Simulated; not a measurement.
# CH4CdS2 at 11 levels of theory: results, times and hardware

CH4CdS2 (SMILES C[S][Cd][SH]) has 8 atoms, and is taken here as neutral and with spin multiplicity 1. A run at the CCSD(T)/def2-TZVPP level (227 basis functions) finished in 2.3 min, on 4 threads of an AMD EPYC 7B13 (Zen 3).

Neighbour distances: Cd–S 2.33 to 2.34 Å, C–S 1.82 Å, S–H 1.34 Å, C–H 1.09 Å. Single points, computed with an electronic-structure code. Settings: core potential. Each one ran with 4 threads of an AMD EPYC 7B13 (Zen 3).

| Method | Basis | Energy (hartree) | Correlation energy (hartree) | HOMO–LUMO gap (eV) | Dipole (D) | Wall time | Notes |
| --- | --- | --- | --- | --- | --- | --- | --- |
| LDA | def2-TZVPP (227 functions) | −1001.34160 | – | 3.41 | – | 1.4 s |  |
| revPBE-D4 | def2-TZVPP (227 functions) | −1004.67368 | – | 3.58 | – | 1.9 s |  |
| B97M-V | def2-TZVPP (227 functions) | −1004.55239 | – | 3.93 | – | 6.5 s |  |
| r²SCAN-D4 | def2-TZVPP (227 functions) | −1004.74094 | – | 3.99 | 1.73 | 3.9 s | also forces |
| CAM-B3LYP-D4 | def2-TZVPP (227 functions) | −1004.72899 | – | 7.66 | – | 3.2 s |  |
| HSE06-D4 | def2-TZVPP (227 functions) | −1004.41440 | – | 4.73 | – | 3.2 s |  |
| PBE0-D4 | def2-TZVPP (227 functions) | −1004.43289 | – | 5.49 | – | 2.6 s |  |
| B2PLYP | def2-TZVPP (227 functions) | −1004.38399 | – | – | – | 4.6 s | 11 frozen orbitals |
| MP2 | def2-QZVPP (405 functions) | −1003.62072 | −1.37251 | – | – | 13 s | 11 frozen orbitals |
| RPA@PBE | def2-TZVPP (227 functions) | −1004.00447 | −1.84400 | – | – | 4.2 s | 11 frozen orbitals |
| CCSD(T) | def2-TZVPP (227 functions) | −1003.52058 | −1.30028 | – | – | 2.3 min | 11 frozen orbitals |

On like hardware and at like settings, B2PLYP/def2-TZVPP took about 3.4 times as long as LDA/def2-TZVPP, RPA@PBE/def2-TZVPP about 3.1 times and CCSD(T)/def2-TZVPP about 100 times. No ratio to LDA/def2-TZVPP is drawn for r²SCAN-D4/def2-TZVPP or MP2/def2-QZVPP, since the runs differ in settings.

The CCSD(T)/def2-TZVPP run was launched with `dft run in.yaml --threads 4 --pin off --events-out ev --progress --plain --max-ram 10444MiB`.

Times are wall-clock times, each measured once on a host shared with other jobs, which makes it rough. The times of the program are those of a development build of December 2026. Unless noted, its times include a search for a lower state from other starts. The results hold for the settings shown, and need not be converged.
